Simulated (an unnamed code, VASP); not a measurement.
# What r²SCAN cost for Hf3

The system is a slab of composition Hf3. A run at the r²SCAN level (3 atoms, 8×8×1 k mesh) finished in 34 s in the unnamed code, on 1 thread of an Arm Neoverse V1.

Starting cell: 3 atoms, edges of 3.203, 3.203 and 21.073 Å, angles of 90°, 90° and 120°. Relaxation of the atoms, run with VASP 6.6.1. Settings: plane waves to 520 eV with PAW (Hf_pv); a 12×12×1 k mesh; no spin polarisation; PBE. Result: no gap.

Another structure of this composition: 3 atoms, edges of 3.167, 3.167 and 19.616 Å, angles of 90°. Single point with forces and fields on a grid, run with the unnamed code. Settings: plane waves to 500 eV with PAW; an 8×8×1 k mesh; no spin polarisation. r²SCAN took 34 s on 1 thread of an Arm Neoverse V1. Result: no gap, largest force 0.072 eV/Å.

The r²SCAN run was launched with `dft run input.yaml --threads 1 --pin off --max-ram 3072MiB --backend cpu --events-out ev --progress --plain --runs-dir out`.

Each time is the wall time of a single run on a shared host, where other jobs can slow it. The times of the unnamed code are those of a development build of December 2026. Results belong to these settings; their convergence is not shown here.
